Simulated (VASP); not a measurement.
# Timings for NdS: PBE, r²SCAN and more

The system is a crystal of composition NdS. A run at the r²SCAN+U level (2 atoms, 6×6×5 k mesh) took 3.8 min in VASP, with 1 MPI rank on an Intel Xeon.

Cell: 2 atoms, space group P-6m2, edges of 3.772, 3.772 and 3.682 Å, angles of 90°, 90° and 120°, 22.69 Å³ per atom. Single points with forces and stress, run with VASP 6.6.1.
- LDA (plane waves to 600 eV with PAW (Nd, S); 6×6×5 mesh; no spin polarisation; also fields on a grid): 21 s with 1 MPI rank on an AMD EPYC 7R13 (Zen 3); no gap, pressure −5.4 GPa
- PBE (plane waves to 600 eV with PAW (Nd, S); 8×8×7 mesh; spin-polarised; also populations): 1.9 min with 1 MPI rank on an AMD EPYC 9R14 (Zen 4); no gap, pressure 5.5 GPa, net moment 3.94 μB
- r²SCAN+U (plane waves to 800 eV with PAW (Nd, S); 6×6×5 mesh; U = 1 eV on Nd; spin-polarised; also populations): 3.8 min with 1 MPI rank on an Intel Xeon; no gap, pressure 7.2 GPa, net moment 3.85 μB

No ratio to PBE is drawn for r²SCAN+U, since the runs differ in hardware and settings. The time of r²SCAN+U includes a first step with PBE, which took 79 s.

Each step of the r²SCAN+U run was launched with `mpirun -np 1 vasp_std > vasp.out`.

Each time is the wall time of a single run on a host shared with other jobs, which makes it rough. Some runs may not have reached the lowest state. Results belong to these settings; their convergence is not shown here.
